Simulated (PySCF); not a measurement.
How long does PBE0 take for C9H10O2?

C9H10O2 (SMILES C=Cc1cc(=O)cc(CC)o1) has 21 atoms, and is taken here as neutral and with spin multiplicity 1. A run at the PBE0/6-31G* level (174 basis functions) finished in 20 s in PySCF, on 1 thread of an Intel Xeon Platinum 8375C (Ice Lake). Every run below took under a minute.

Neighbour distances: C–O 1.22 to 1.35 Å, C–C 1.33 to 1.52 Å, C–H 1.08 to 1.09 Å. NMR calculation, computed with PySCF 2.14.0 (with in-house routines). Settings: 6-31G* (174 functions); density fitting. ωB97X-D took 48 s on 1 thread of an Intel Xeon Platinum 8375C (Ice Lake). Result: mean C shielding 86.4 ppm, mean H shielding 28.62 ppm, HOMO–LUMO gap 8.81 eV.

The geometry is the same as above. Single point, run with PySCF 2.14.0 (with in-house routines). Settings: 6-31G* (174 functions); density fitting. PBE0 took 20 s on 1 thread of an Intel Xeon Platinum 8375C (Ice Lake). Result: energy −498.80995 hartree, HOMO–LUMO gap 5.17 eV, dipole 4.78 D.

Each time is the wall time of a single run on a shared host, where other jobs can slow it. The results hold for the settings shown, and need not be converged.
